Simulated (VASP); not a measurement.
# What HSE06 and PBE0 cost for LiGaSi

The system is a crystal of composition LiGaSi. A run at the PBE0 level (6 atoms, 3×3×2 k mesh) needed 32 min in VASP, with 1 MPI rank on an AMD EPYC 7R13 (Zen 3).

Cell: 6 atoms, space group P6_3mc, edges of 4.135, 4.135 and 6.718 Å, angles of 90°, 90° and 120°, 16.58 Å³ per atom. Single point with forces and stress, run with VASP 6.6.1. Settings: plane waves to 650 eV with PAW (Ga_d, Li_sv, Si); a 3×3×2 k mesh; no spin polarisation. PBE0 took 32 min with 1 MPI rank on an AMD EPYC 7R13 (Zen 3). Result: gap 1.12 eV, pressure −1.3 GPa, largest force 0.105 eV/Å.

The time of PBE0 includes a first step with PBE, which took 36 s. A busy host probably lengthened the run of PBE0.

Another cell: 6 atoms, space group P6_3mc, edges of 4.169, 4.169 and 6.774 Å, angles of 90°, 90° and 120°, 17.00 Å³ per atom. Single point with forces and stress, run with VASP 6.6.1. Settings: plane waves to 650 eV with PAW (Ga_d, Li_sv, Si); a 3×3×2 k mesh; no spin polarisation. HSE06 took 20 min with 1 MPI rank on an Intel Xeon Platinum 8488C (Sapphire Rapids). Result: gap 0.40 eV, pressure −2.6 GPa, largest force 0.107 eV/Å.

The time of HSE06 includes a first step with PBE, which took 17 s. A busy host probably lengthened the run of HSE06.

Each step of the PBE0 run was launched with `mpirun -np 1 vasp_std > vasp.out`.

Each time is the wall time of a single run on a shared host, where other jobs can slow it. Gaps are read on the k mesh, which can miss the band edges. The results hold for the settings shown, and need not be converged.
